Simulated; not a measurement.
# The cost of calculations on C20H14N4S2

C20H14N4S2 (SMILES Sc1ccc(-c2ccc(-c3ccc(-c4ccc(S)nc4)nc3)nc2)nc1) has 40 atoms, and is taken here as neutral and with spin multiplicity 1. A run at the PBE0-D4/def2-TZVP level (902 basis functions) finished in 17 s, on one NVIDIA H100 GPU and 2 threads of an AMD EPYC 7R13 (Zen 3), building on an earlier run. Every run below took under a minute.

Neighbour distances include: C–S 1.77 Å, C–N 1.33 to 1.35 Å, C–C 1.39 to 1.48 Å, S–H 1.36 Å. Single points, computed with an electronic-structure code. Settings: def2-TZVP (902 functions); no search from other starts; density fitting; started from an earlier run. Hardware for each run: one NVIDIA H100 GPU and 2 threads of an AMD EPYC 7R13 (Zen 3).
- PBE-D4: 16 s; energy −1784.84202 hartree, HOMO–LUMO gap 2.31 eV
- r²SCAN-D4 (also forces): 16 s; energy −1785.74956 hartree, HOMO–LUMO gap 2.52 eV, dipole 5.36 D
- PBE0-D4 (also forces): 17 s; energy −1784.94351 hartree, HOMO–LUMO gap 3.79 eV, dipole 5.52 D

No ratio to PBE-D4 is drawn for r²SCAN-D4 or PBE0-D4, since the runs differ in settings. A busy host probably lengthened the runs of PBE-D4 and PBE0-D4.

The PBE0-D4 run was launched with `dft run in.yaml --threads 2 --pin off --events-out ev --progress --plain --max-ram 32768MiB --backend cuda --devices 0, --max-vram 18GiB`.

Each time is the wall time of a single run on a shared host, where other jobs can slow it. Other jobs may have used the GPU too. The times of the program are those of a development build of December 2026. The results hold for the settings shown, and need not be converged.
